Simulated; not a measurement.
How long does PBE0 take for VH12SO5?

VH12SO5 has 19 atoms, and is taken here with a charge of +3 and with spin multiplicity 3, which need not be its ground state. A run at the PBE0-D4/def2-TZVP level (309 basis functions) took 1.9 min, on 4 threads of an Arm Neoverse N1. Every run below took under five minutes.

Neighbour distances: V–S 2.58 Å, V–O 2.13 Å, S–H 1.36 Å, O–H 0.97 Å. Single points, computed with an electronic-structure code. Settings: def2-TZVP (309 functions); unrestricted; no search from other starts. Each run used 4 threads of an Arm Neoverse N1.

Method     Energy (hartree)  Wall time  Notes
PBE-D4     −1723.93332       44 s       started from an earlier run
r²SCAN-D4  −1724.50083       1.8 min    started from an earlier run
PBE0-D4    −1723.98704       1.9 min

No ratio to PBE-D4 is drawn for r²SCAN-D4 or PBE0-D4, because of different settings or a start from an earlier run.

The PBE0-D4 run was launched with:
    dft run in.yaml --threads 4 --pin off --events-out ev --progress --plain --max-ram 9574MiB

Each time is the wall time of a single run on a host shared with other jobs, which makes it rough. The times of the program are those of a development build of December 2026. Results belong to these settings; their convergence is not shown here.
